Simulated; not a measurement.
Y5Sc3O12: results and run times by method

The system is a periodic cell of composition Y5Sc3O12. A run at the HSE06 level (80 atoms, 1×1×1 k mesh) needed 20 s, on one NVIDIA GB200 GPU and 8 threads of an Arm Neoverse V2.

Cell: 80 atoms, space group P1, edges of 10.264 Å, angles of 90°, 13.52 Å³ per atom. Single point with forces, populations and analysis of states, run with an electronic-structure code. Settings: plane waves to 420 eV with PAW; a 1×1×1 k mesh; no spin polarisation. HSE06 took 20 s on one NVIDIA GB200 GPU and 8 threads of an Arm Neoverse V2. Result: gap 5.89 eV, largest force 0.075 eV/Å.

Starting cell: 80 atoms, space group P1, edges of 10.257 Å, angles of 90°, 13.49 Å³ per atom. Relaxation of the atoms and part of the cell, computed with an electronic-structure code. Further output: populations. Settings: plane waves to 420 eV with PAW; a 1×1×1 shifted k mesh; no spin polarisation; symmetry off. PBEsol took 5.9 s on one NVIDIA GB200 GPU and 8 threads of an Arm Neoverse V2. Result: relaxed volume 13.52 Å³/atom, gap 4.40 eV.

The HSE06 run was launched with:
    dft run in.yaml --threads 8 --pin off --max-ram 118750MiB --runs-dir r --events-out ev --progress --plain --backend cuda --devices 0, --max-vram 170GiB

Times are wall-clock times, each measured once on a shared host, where other jobs can slow it. Other jobs may have used the GPU too. The program was a development build of December 2026, and later builds may differ in speed. Gaps are read on the k mesh, which can miss the band edges. The results hold for the settings shown, and need not be converged.
